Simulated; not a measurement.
What PBEsol and r²SCAN cost for Be32S32

The system is a supercell of composition Be32S32. A run at the r²SCAN level (64 atoms, 1×1×1 shifted k mesh) finished in 11 s, on 8 threads of an Intel Xeon 6975P-C (Granite Rapids). Every run below took under a minute.

Starting cell: 64 atoms, edges of 9.676 Å, angles of 90°, 14.15 Å³ per atom. Relaxation of the atoms, run with an electronic-structure code. Further output: populations. Settings: plane waves to 420 eV with PAW; a 1×1×1 shifted k mesh; no spin polarisation; symmetry off. PBEsol took 33 s on 8 threads of an Intel Xeon 6975P-C (Granite Rapids). Result: gap 1.77 eV.

Cell: 64 atoms, edges of 9.676 Å, angles of 90°, 14.15 Å³ per atom. Its atoms' positions may differ from those above. Single point with forces, populations, fields on a grid and analysis of states, run with an electronic-structure code. Settings: plane waves to 500 eV with PAW; a 1×1×1 shifted k mesh; no spin polarisation; symmetry off. r²SCAN took 11 s on 8 threads of an Intel Xeon 6975P-C (Granite Rapids). Result: gap 2.13 eV, largest force 0.216 eV/Å.

The r²SCAN run was launched with:
    dft run in.yaml --threads 8 --pin off --max-ram 13300MiB --runs-dir r --events-out ev --progress --plain

Each time is the wall time of a single run on a host shared with other jobs, which makes it rough. The program was a development build of December 2026, and later builds may differ in speed. Gaps lie between the cell's highest filled and lowest empty level on the k mesh. Results belong to these settings; their convergence is not shown here.
